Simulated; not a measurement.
# What PBEsol and HSE06 cost for Sr8Ti7MnO24

The system is a supercell of composition Sr8Ti7MnO24 with a charge of +3 per cell. A run at the HSE06 level (40 atoms, 1×1×1 shifted k mesh) finished in 11 s, on one NVIDIA GB200 GPU and 8 threads of an Arm Neoverse V2. Every run below took under a minute.

Cell: 40 atoms, edges of 7.783 Å, angles of 90°, 11.79 Å³ per atom. Single point with forces, populations and analysis of states, computed with an electronic-structure code. Settings: plane waves to 420 eV with PAW; a 1×1×1 shifted k mesh; no spin polarisation; symmetry off. HSE06 took 11 s on one NVIDIA GB200 GPU and 8 threads of an Arm Neoverse V2. Result: gap 0.41 eV, largest force 1.436 eV/Å.

The forces show that the atoms are well away from equilibrium.

Starting cell: 40 atoms, edges of 7.783 Å, angles of 90°, 11.79 Å³ per atom. Its atoms' positions may differ from those above. Relaxation of the atoms, run with an electronic-structure code. Further output: populations. Settings: plane waves to 420 eV with PAW; a 1×1×1 shifted k mesh; no spin polarisation; symmetry off. PBEsol took 15 s on one NVIDIA GB200 GPU and 8 threads of an Arm Neoverse V2. Result: gap 0.05 eV.

The HSE06 run was launched with `dft run in.yaml --threads 8 --pin off --max-ram 118750MiB --runs-dir r --events-out ev --progress --plain --backend cuda --devices 0, --max-vram 170GiB`.

Each time is the wall time of a single run on a host shared with other jobs, which makes it rough. Other jobs may have used the GPU too. The program was a development build of December 2026, and later builds may differ in speed. Gaps lie between the cell's highest filled and lowest empty level on the k mesh. The 1×1×1 mesh is coarse, and a denser one would cost more. Results belong to these settings; their convergence is not shown here.
